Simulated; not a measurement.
The cost of calculations on NaNbSe3

The system is a crystal of composition NaNbSe3. A relaxation of cell and atoms at the r²SCAN+rVV10 level (5 atoms, 8×8×8 k mesh) needed 86 s, on 2 threads of an AMD EPYC 9R45 (Zen 5).

Starting cell: 5 atoms, space group R3m, edges of 10.530 Å, angles of 18.8°, 21.22 Å³ per atom. Relaxation of cell and atoms, run with an electronic-structure code. Settings: plane waves to 500 eV with PAW; an 8×8×8 k mesh; no spin polarisation. r²SCAN+rVV10 took 86 s on 2 threads of an AMD EPYC 9R45 (Zen 5). Result: relaxed volume 22.08 Å³/atom, no gap.

Starting cell: 10 atoms, space group P1, edges of 10.697, 10.735 and 21.354 Å, angles of 18.7°, 18.6° and 18.6°, 21.89 Å³ per atom. Relaxation of cell and atoms, run with an electronic-structure code. Settings: plane waves to 420 eV with PAW; a 6×6×4 k mesh; no spin polarisation. PBEsol took 8.9 min on 2 threads of an AMD EPYC 9R45 (Zen 5). Result: relaxed volume 22.59 Å³/atom, no gap.

The r²SCAN+rVV10 run was launched with:
    dft run input.yaml --threads 2 --pin off --max-ram 2211MiB --backend cpu --events-out ev --progress --plain --runs-dir out

Each time is the wall time of a single run on a shared host, where other jobs can slow it. The times of the program are those of a development build of December 2026. The results hold for the settings shown, and need not be converged.
